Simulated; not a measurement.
# How long does CCSD(T) take for GaSiH5O?

GaSiH5O (SMILES O[SiH2][GaH2]) has 8 atoms, and is taken here as neutral and with spin multiplicity 1. A run at the CCSD(T)/def2-TZVPP level (191 basis functions) took 71 s, on 2 threads of an Arm Neoverse V1. Every run below took under five minutes.

Neighbour distances include: Ga–Si 2.42 Å, Si–O 1.66 Å, Ga–H 1.57 Å, Si–H 1.49 Å. Single points, computed with an electronic-structure code. Hardware for each run: 2 threads of an Arm Neoverse V1.

| Method | Basis | Energy (hartree) | Correlation energy (hartree) | HOMO–LUMO gap (eV) | Dipole (D) | Wall time | Notes |
| --- | --- | --- | --- | --- | --- | --- | --- |
| LDA | def2-TZVPP (191 functions) | −2287.86552 | – | 3.18 | – | 1.2 s |  |
| BLYP-D4 | def2-TZVPP (191 functions) | −2292.69561 | – | 3.31 | – | 2.3 s |  |
| B97M-V | def2-TZVPP (191 functions) | −2292.17472 | – | 3.73 | – | 10 s |  |
| r²SCAN-D4 | def2-TZVPP (191 functions) | −2292.56168 | – | 3.85 | 1.27 | 5.5 s | also forces |
| CAM-B3LYP-D4 | def2-TZVPP (191 functions) | −2292.74342 | – | 7.47 | – | 4.1 s |  |
| HSE06-D4 | def2-TZVPP (191 functions) | −2292.17044 | – | 4.51 | – | 3.7 s |  |
| PBE0-D4 | def2-TZVPP (191 functions) | −2292.18186 | – | 5.27 | – | 3.5 s |  |
| PBE-QIDH | def2-TZVPP (191 functions) | −2291.74601 | – | – | – | 6.0 s | 15 frozen orbitals |
| MP2 | def2-QZVPP (366 functions) | −2290.95351 | −0.87495 | – | – | 21 s | 15 frozen orbitals |
| RPA@PBE | def2-TZVPP (191 functions) | −2290.96109 | −0.99451 | – | – | 5.5 s | 15 frozen orbitals |
| CCSD(T) | def2-TZVPP (191 functions) | −2290.67257 | −0.64771 | – | – | 71 s | 15 frozen orbitals |

With matching settings and hardware, PBE-QIDH/def2-TZVPP took about 4.8 times as long as LDA/def2-TZVPP, RPA@PBE/def2-TZVPP about 4.4 times and CCSD(T)/def2-TZVPP about 57 times. No ratio to LDA/def2-TZVPP is drawn for r²SCAN-D4/def2-TZVPP or MP2/def2-QZVPP, since the runs differ in settings.

The CCSD(T)/def2-TZVPP run was launched with `dft run in.yaml --threads 2 --pin off --events-out ev --progress --plain --max-ram 4352MiB`.

Times are wall-clock times, each measured once on a shared host, where other jobs can slow it. The program was a development build of December 2026, and later builds may differ in speed. Unless noted, its times include a search for a lower state from other starts. Results belong to these settings; their convergence is not shown here.
